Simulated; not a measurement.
# The cost of calculations on B6F3

B6F3 has 9 atoms, and is taken here as neutral and with spin multiplicity 2. A run at the CCSD(T)/def2-SVP level (126 basis functions) finished in 69 s, on 4 threads of an Arm Neoverse V2, building on an earlier run.

Neighbour distances: B–F 1.29 to 1.34 Å, B–B 1.53 to 1.81 Å. Single points, computed with an electronic-structure code. Settings: unrestricted; no search from other starts; started from an earlier run. Each run used 4 threads of an Arm Neoverse V2.

| Method | Basis | Energy (hartree) | Correlation energy (hartree) | Dipole (D) | Wall time | Notes |
| --- | --- | --- | --- | --- | --- | --- |
| PBE-D4 | def2-TZVP (279 functions) | −448.31596 | – | 2.34 | 6.0 s | also forces |
| B97M-V | def2-TZVP (279 functions) | −448.79832 | – | – | 18 s |  |
| r²SCAN-D4 | def2-TZVP (279 functions) | −448.60661 | – | – | 12 s |  |
| PBE0-D4 | def2-TZVP (279 functions) | −448.32657 | – | – | 12 s |  |
| r²SCANh-D4 | def2-TZVP (279 functions) | −448.58193 | – | – | 15 s |  |
| CCSD(T) | def2-SVP (126 functions) | −447.12305 | −1.09165 | – | 69 s | 9 frozen orbitals |

No ratio to PBE-D4/def2-TZVP is drawn for the higher levels, since the runs differ in settings.

The CCSD(T)/def2-SVP run was launched with `dft run in.yaml --threads 4 --pin off --events-out ev --progress --plain --max-ram 4787MiB`.

Times are wall-clock times, each measured once on a shared host, where other jobs can slow it. The program was a development build of December 2026, and later builds may differ in speed. Results belong to these settings; their convergence is not shown here.
